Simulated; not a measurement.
# The cost of calculations on BSi2H3Cl

BSi2H3Cl has 7 atoms, and is taken here with a charge of −1 and with spin multiplicity 1. A run at the CCSD(T)/def2-TZVPPD level (235 basis functions) needed 1.7 min, on 2 threads of an Arm Neoverse V2. Every run below took under five minutes.

Neighbour distances: Si–Cl 2.13 Å, B–Si 1.82 Å, Si–H 1.49 to 1.50 Å. Single points, computed with an electronic-structure code. Settings: def2-TZVPPD (235 functions). Each one ran with 2 threads of an Arm Neoverse V2.
- PBE-D4: 3.4 s; energy −1065.36367 hartree
- r²SCAN-D4: 7.5 s; energy −1065.78174 hartree
- B3LYP-D4: 5.5 s; energy −1065.95505 hartree
- PBE0-D4: 5.5 s; energy −1065.45254 hartree, HOMO–LUMO gap 3.74 eV
- ωB97M-V: 17 s; energy −1065.79085 hartree
- CCSD(T) (16 frozen orbitals): 1.7 min; energy −1064.42615 hartree, correlation energy −0.63450 hartree

At the same numerical settings on the same kind of machine, r²SCAN-D4 took about 2.2 times as long as PBE-D4, ωB97M-V about 5.0 times and CCSD(T) about 30 times.

The CCSD(T) run was launched with `dft run in.yaml --threads 2 --pin off --events-out ev --progress --plain --max-ram 4352MiB`.

Times are wall-clock times, each measured once on a host shared with other jobs, which makes it rough. The times of the program are those of a development build of December 2026. Unless noted, its times include a search for a lower state from other starts. The results hold for the settings shown, and need not be converged.
